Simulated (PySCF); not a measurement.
# The cost of calculations on C5H13B2Nd

C5H13B2Nd has 21 atoms, and is taken here with a charge of +1 and with spin multiplicity 1. A run at the B3LYP level (193 basis functions) took 52 s in PySCF, on 4 threads of an Intel Xeon at 2.5 GHz (Skylake/Cascade Lake), building on an earlier run.

Neighbour distances include: Nd–C 2.58 to 2.62 Å, Nd–B 2.41 Å, C–C 1.42 to 1.43 Å, Nd–H 2.10 to 2.29 Å. Single points with forces, run with PySCF 2.14.0. Settings: Nd lcecp-2-SVP with ECP48, C def2-SVP, H def2-SVP, B def2-SVP (193 functions); density fitting; 2 f electrons in the core, outside the multiplicity; started from an earlier run. Each one ran with 4 threads of an Intel Xeon at 2.5 GHz (Skylake/Cascade Lake).
- TPSS: 79 s; energy −287.73575 hartree, HOMO–LUMO gap 3.23 eV
- B3LYP: 52 s; energy −287.65026 hartree, HOMO–LUMO gap 4.31 eV

No ratio is drawn from the two times, because of a start from an earlier run.

The B3LYP run was launched with `OMP_NUM_THREADS=4 python run.py`.

Times are wall-clock times, each measured once on a host shared with other jobs, which makes it rough. Results belong to these settings; their convergence is not shown here.
